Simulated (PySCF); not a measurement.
# CHNPm: results and run times by method

CHNPm has 4 atoms, and is taken here with a charge of +3 and with spin multiplicity 1. A run at the TPSS level (66 basis functions) took 14 s in PySCF, on 2 threads of an Intel Xeon at 2.5 GHz (Skylake/Cascade Lake), building on an earlier run.

Neighbour distances: Pm–N 2.28 Å, C–N 1.17 Å, C–H 1.11 Å. Single points with forces, computed with PySCF 2.14.0. Settings: Pm lcecp-1-SVP with ECP50, N def2-SVP, C def2-SVP, H def2-SVP (66 functions); density fitting; 4 f electrons in the core, outside the multiplicity; started from an earlier run. Hardware for each run: 2 threads of an Intel Xeon at 2.5 GHz (Skylake/Cascade Lake).
- BLYP: 12 s; energy −126.13228 hartree, HOMO–LUMO gap 4.66 eV
- TPSS: 14 s; energy −126.20727 hartree, HOMO–LUMO gap 5.04 eV

No cost ratio is given, because of a start from an earlier run.

The TPSS run was launched with `OMP_NUM_THREADS=2 python run.py`.

Times are wall-clock times, each measured once on a host shared with other jobs, which makes it rough. The results hold for the settings shown, and need not be converged.
